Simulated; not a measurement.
# Timings for CH6O2SiSn: PBE, CCSD(T) and more

CH6O2SiSn (SMILES O[SiH]1O[CH2][SnH2]1) has 11 atoms, and is taken here as neutral and with spin multiplicity 1. A run at the CCSD(T)/def2-TZVPP level (269 basis functions) took 4.9 min, on 4 threads of an Arm Neoverse V2. Every run below took under ten minutes.

Neighbour distances include: Sn–Si 2.55 Å, Sn–C 2.21 Å, Si–O 1.64 to 1.66 Å, C–O 1.43 Å. Single points, computed with an electronic-structure code. Settings: core potential. Each one ran with 4 threads of an Arm Neoverse V2.

| Method | Basis | Energy (hartree) | Correlation energy (hartree) | HOMO–LUMO gap (eV) | Dipole (D) | Wall time | Notes |
| --- | --- | --- | --- | --- | --- | --- | --- |
| PBE-D4 | def2-TZVPP (269 functions) | −695.73284 | – | 4.79 | 0.57 | 3.0 s | also forces |
| r²SCAN-D4 | def2-TZVPP (269 functions) | −696.05233 | – | 5.28 | 0.58 | 6.0 s | also forces |
| PBE0-D4 | def2-TZVPP (269 functions) | −695.77477 | – | 6.59 | – | 3.7 s |  |
| ωB97M-V | def2-TZVPP (269 functions) | −695.95590 | – | 10.11 | 0.63 | 13 s | also forces |
| ωB97X-V | def2-TZVPP (269 functions) | −695.96697 | – | 10.59 | – | 9.0 s |  |
| B2PLYP | def2-TZVPP (269 functions) | −695.62795 | – | – | – | 7.0 s | 12 frozen orbitals |
| MP2 | def2-QZVPP (503 functions) | −694.89032 | −1.36660 | – | – | 24 s | 12 frozen orbitals |
| CCSD(T) | def2-TZVPP (269 functions) | −694.66346 | −1.15997 | – | – | 4.9 min | 12 frozen orbitals |

With matching settings and hardware, r²SCAN-D4/def2-TZVPP took about 2.0 times as long as PBE-D4/def2-TZVPP, and ωB97M-V/def2-TZVPP about 4.2 times. No ratio to PBE-D4/def2-TZVPP is drawn for the other higher levels, since the runs differ in settings.

The CCSD(T)/def2-TZVPP run was launched with `dft run in.yaml --threads 4 --pin off --events-out ev --progress --plain --max-ram 10444MiB`.

Each time is the wall time of a single run on a shared host, where other jobs can slow it. The program was a development build of December 2026, and later builds may differ in speed. Unless noted, its times include a search for a lower state from other starts. The results hold for the settings shown, and need not be converged.
